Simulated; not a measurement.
# What LDA and CCSD(T) cost for C2H4Cl2OSi

C2H4Cl2OSi has 10 atoms, and is taken here as neutral and with spin multiplicity 1. A run at the CCSD(T)/def2-TZVPP level (275 basis functions) needed 66 s, on 4 threads of an Intel Xeon 6975P-C (Granite Rapids). Every run below took under five minutes.

Neighbour distances include: C–Cl 1.77 to 1.79 Å, Si–O 1.68 Å, Si–C 1.89 to 2.28 Å, C–O 1.41 Å. Single points, computed with an electronic-structure code. Each run used 4 threads of an Intel Xeon 6975P-C (Granite Rapids).

| Method | Basis | Energy (hartree) | Correlation energy (hartree) | HOMO–LUMO gap (eV) | Dipole (D) | Wall time | Notes |
| --- | --- | --- | --- | --- | --- | --- | --- |
| LDA | def2-TZVPP (275 functions) | −1358.46389 | – | 4.95 | – | 1.2 s |  |
| BLYP-D4 | def2-TZVPP (275 functions) | −1363.80826 | – | 5.09 | – | 1.9 s |  |
| B97M-V | def2-TZVPP (275 functions) | −1363.51158 | – | 5.67 | – | 6.5 s |  |
| r²SCAN-D4 | def2-TZVPP (275 functions) | −1363.67908 | – | 5.71 | 1.77 | 3.5 s | also forces |
| HSE06-D4 | def2-TZVPP (275 functions) | −1363.22861 | – | 6.50 | – | 3.2 s |  |
| PBE0-D4 | def2-TZVPP (275 functions) | −1363.25880 | – | 7.27 | – | 3.0 s |  |
| r²SCAN0-D4 | def2-TZVPP (275 functions) | −1363.64945 | – | 7.66 | – | 4.1 s |  |
| B2PLYP | def2-TZVPP (275 functions) | −1363.34631 | – | – | – | 4.9 s | 18 frozen orbitals |
| MP2 | def2-QZVPP (501 functions) | −1362.15272 | −1.14675 | – | – | 18 s | 18 frozen orbitals |
| RPA@PBE | def2-TZVPP (275 functions) | −1362.60978 | −1.72177 | – | – | 4.3 s | 18 frozen orbitals |
| CCSD(T) | def2-TZVPP (275 functions) | −1362.12492 | −1.16047 | – | – | 66 s | 18 frozen orbitals |

At the same numerical settings on the same kind of machine, B2PLYP/def2-TZVPP took about 4.1 times as long as LDA/def2-TZVPP, RPA@PBE/def2-TZVPP about 3.6 times and CCSD(T)/def2-TZVPP about 55 times. No ratio to LDA/def2-TZVPP is drawn for r²SCAN-D4/def2-TZVPP or MP2/def2-QZVPP, since the runs differ in settings.

The CCSD(T)/def2-TZVPP run was launched with `dft run in.yaml --threads 4 --pin off --events-out ev --progress --plain --max-ram 10444MiB`.

Times are wall-clock times, each measured once on a host shared with other jobs, which makes it rough. The times of the program are those of a development build of December 2026. Unless noted, its times include a search for a lower state from other starts. The results hold for the settings shown, and need not be converged.
